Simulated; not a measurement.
# The cost of calculations on La8Ga3Al5O24

The system is a periodic cell of composition La8Ga3Al5O24. A run at the r²SCAN level (40 atoms, 1×1×1 shifted k mesh) needed 3.1 s, on one NVIDIA GB300 GPU and 8 threads of an Arm Neoverse V2.

Cell: 40 atoms, space group P-1, edges of 7.638 Å, angles of 90°, 11.14 Å³ per atom. Single point with forces, populations and analysis of states, computed with an electronic-structure code. Settings: plane waves to 500 eV with PAW; a 1×1×1 shifted k mesh; no spin polarisation; symmetry off. r²SCAN took 3.1 s on one NVIDIA GB300 GPU and 8 threads of an Arm Neoverse V2. Result: gap 5.25 eV, largest force 0.141 eV/Å.

Starting cell: 40 atoms, space group P1, edges of 7.614 Å, angles of 90°, 11.04 Å³ per atom. Relaxation of the atoms and part of the cell, computed with an electronic-structure code. Further output: populations. Settings: plane waves to 420 eV with PAW; a 1×1×1 shifted k mesh; no spin polarisation; symmetry off. PBEsol took 8.8 s on one NVIDIA GB300 GPU and 8 threads of an Arm Neoverse V2. Result: relaxed volume 11.14 Å³/atom, gap 4.63 eV.

The r²SCAN run was launched with `dft run in.yaml --threads 8 --pin off --max-ram 118750MiB --runs-dir r --events-out ev --progress --plain --backend cuda --devices 0,`.

Times are wall-clock times, each measured once on a shared host, where other jobs can slow it. Other jobs may have used the GPU too. The program was a development build of December 2026, and later builds may differ in speed. Gaps are read on the k mesh, which can miss the band edges. The 1×1×1 mesh is coarse, and a denser one would cost more. The results hold for the settings shown, and need not be converged.
